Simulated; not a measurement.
# How long does r²SCAN take for RbK2GaF6?

The system is a crystal of composition RbK2GaF6. A run at the r²SCAN level (10 atoms, 6×6×6 k mesh) needed 81 s, on 2 threads of an Intel Xeon at 2.5 GHz (Skylake/Cascade Lake). Every run below took under five minutes.

Cell: 10 atoms, space group Fm-3m, edges of 6.426 Å, angles of 60°, 18.77 Å³ per atom. Single points with forces, stress, Bader charges and fields on a grid, run with an electronic-structure code. Settings: plane waves to 500 eV with PAW; a 6×6×6 k mesh; no spin polarisation. Hardware for each run: 2 threads of an Intel Xeon at 2.5 GHz (Skylake/Cascade Lake).

| Method | Gap (eV) | Pressure (GPa) | Largest force (eV/Å) | Wall time |
| --- | --- | --- | --- | --- |
| LDA | 5.28 | −5.0 | 0.441 | 75 s |
| r²SCAN | 6.41 | −2.6 | 0.433 | 81 s |

No cost ratio is given, since the runs differ in settings. The gap is 1.13 eV wider with r²SCAN than with LDA.

The r²SCAN run was launched with `dft run input.yaml --threads 2 --pin off --max-ram 4096MiB --backend cpu --events-out ev --progress --plain --runs-dir out`.

Each time is the wall time of a single run on a host shared with other jobs, which makes it rough. The program was a development build of December 2026, and later builds may differ in speed. Gaps are read on the k mesh, which can miss the band edges. Results belong to these settings; their convergence is not shown here.
